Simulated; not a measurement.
# What HF and r²SCAN cost for C4H5BrOSi

C4H5BrOSi (SMILES O[SiH]1C=CC(Br)=C1) has 12 atoms, and is taken here as neutral and with spin multiplicity 1. A run at the r²SCAN-D4/def2-SVP level (145 basis functions) needed 3.6 s, on 2 threads of an Arm Neoverse V2.

Neighbour distances include: C–Br 1.91 Å, Si–O 1.62 Å, Si–C 1.90 Å, C–C 1.33 to 1.46 Å. Single points, run with an electronic-structure code. Hardware for each run: 2 threads of an Arm Neoverse V2.

| Method | Basis | Energy (hartree) | HOMO–LUMO gap (eV) | Wall time | Notes |
| --- | --- | --- | --- | --- | --- |
| r²SCAN-D4 | def2-SVP (145 functions) | −3093.57626 | 3.23 | 3.6 s | no search from other starts |
| HF | STO-3G (57 functions) | −3056.61412 | – | 0.34 s |  |

No cost ratio is given, since the runs differ in settings.

The r²SCAN-D4/def2-SVP run was launched with `dft run input.yaml --threads 2 --pin off --max-ram 5220MiB --events-out events.jsonl --progress --plain --runs-dir runs`.

Each time is the wall time of a single run on a shared host, where other jobs can slow it. The times of the program are those of a development build of December 2026. Unless noted, its times include a search for a lower state from other starts. Results belong to these settings; their convergence is not shown here.
